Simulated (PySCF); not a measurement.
# The cost of calculations on C7H10

C7H10 (SMILES C=CC1C(=C)C1C) has 17 atoms, and is taken here as neutral and with spin multiplicity 1. An NMR calculation at the PBE0/pcSseg-1 level (169 basis functions) took 20 s in PySCF, on 1 thread of an Arm Neoverse V1.

Neighbour distances: C–C 1.31 to 1.53 Å, C–H 1.08 to 1.09 Å. NMR calculations, computed with PySCF 2.14.0 (with in-house routines). Settings: density fitting. Each run used 1 thread of an Arm Neoverse V1.

| Method | Basis | Mean C shielding (ppm) | Mean H shielding (ppm) | HOMO–LUMO gap (eV) | Wall time | Notes |
| --- | --- | --- | --- | --- | --- | --- |
| HCTH407 | pcseg-1 (148 functions) | 107.8 | 28.38 | 4.89 | 23 s |  |
| CAM-B3LYP | 6-31G-J (124 functions) | 107.5 | 29.56 | 9.71 | 20 s |  |
| PBE0 | pcSseg-1 (169 functions) | 100.6 | 28.26 | 6.96 | 20 s | also field gradients |

No ratio to HCTH407/pcseg-1 is drawn for CAM-B3LYP/6-31G-J or PBE0/pcSseg-1, since the runs differ in settings.

Each time is the wall time of a single run on a host shared with other jobs, which makes it rough. Results belong to these settings; their convergence is not shown here.
